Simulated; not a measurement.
Timings for Mg2ZnS3: PBE and r²SCAN

The system is a crystal of composition Mg2ZnS3. A run at the r²SCAN level (6 atoms, 10×10×10 k mesh) finished in 46 s, on 1 thread of an Arm Neoverse V1, building on an earlier run. Every run below took under five minutes.

Cell: 6 atoms, space group I4/mmm, edges of 8.209 Å, angles of 154.2°, 154.2° and 36.9°, 17.49 Å³ per atom. Single points, run with an electronic-structure code. Settings: a 10×10×10 k mesh; no spin polarisation. Each one ran with 1 thread of an Arm Neoverse V1.

Method  Basis        Gap (eV)  Pressure (GPa)  Wall time  Notes
PBE     PAW, 420 eV  1.27      0.0             2.1 min    also forces, stress, bands on a path, DOS, Bader charges and populations
r²SCAN  PAW, 500 eV  1.73      –               46 s       started from an earlier run; also analysis of states

No cost ratio is given, since the runs differ in settings.

The r²SCAN run was launched with:
    dft run input.yaml --threads 1 --pin off --max-ram 2560MiB --backend cpu --events-out ev --progress --plain --runs-dir out

Each time is the wall time of a single run on a host shared with other jobs, which makes it rough. The program was a development build of December 2026, and later builds may differ in speed. Gaps are read on the k mesh, which can miss the band edges. The results hold for the settings shown, and need not be converged.
